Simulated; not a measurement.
How long does HSE06 take for CsZn4As3?

The system is a crystal of composition CsZn4As3. A run at the HSE06 level (8 atoms, 4×4×2 k mesh) finished in 85 s, on one NVIDIA H100 GPU and 2 threads of an AMD EPYC 7R13 (Zen 3).

Cell: 8 atoms, space group P4/mmm, edges of 4.173, 4.173 and 10.707 Å, angles of 90°, 23.31 Å³ per atom. Single points with forces and stress, computed with an electronic-structure code. Settings: no spin polarisation.

Method  Basis        k mesh  Gap (eV)  Pressure (GPa)  Largest force (eV/Å)  Wall time  Hardware                                            Notes
PBE     PAW, 420 eV  6×6×4   none      1.9             0.326                 15 s       2 threads, AMD EPYC 7R13 (Zen 3)                    also bands on a path and fields on a grid
r²SCAN  PAW, 500 eV  6×6×2   0.19      0.0             0.002                 16 s       2 threads, Arm Neoverse V1
HSE06   PAW, 420 eV  4×4×2   0.60      1.2             0.119                 85 s       1 × NVIDIA H100 + 2 threads, AMD EPYC 7R13 (Zen 3)  also bands on a path

No ratio to PBE is drawn for r²SCAN or HSE06, since the runs differ in hardware and settings.

Starting cell: 8 atoms, space group P4/mmm, edges of 4.239, 4.239 and 10.749 Å, angles of 90°, 24.14 Å³ per atom. Relaxation of cell and atoms, run with an electronic-structure code. Further output: fields on a grid. Settings: plane waves to 500 eV with PAW; a 6×6×2 k mesh; no spin polarisation. r²SCAN took 45 s on 2 threads of an AMD EPYC 7R13 (Zen 3). Result: relaxed volume 23.31 Å³/atom, gap 0.19 eV.

The r²SCAN (relaxation) run was launched with:
    dft run input.yaml --threads 2 --pin off --max-ram 20275MiB --backend cpu --events-out ev --progress --plain --runs-dir out

Times are wall-clock times, each measured once on a shared host, where other jobs can slow it. Other jobs may have used the GPU too. The program was a development build of December 2026, and later builds may differ in speed. Gaps are read on the k mesh, which can miss the band edges. The results hold for the settings shown, and need not be converged.
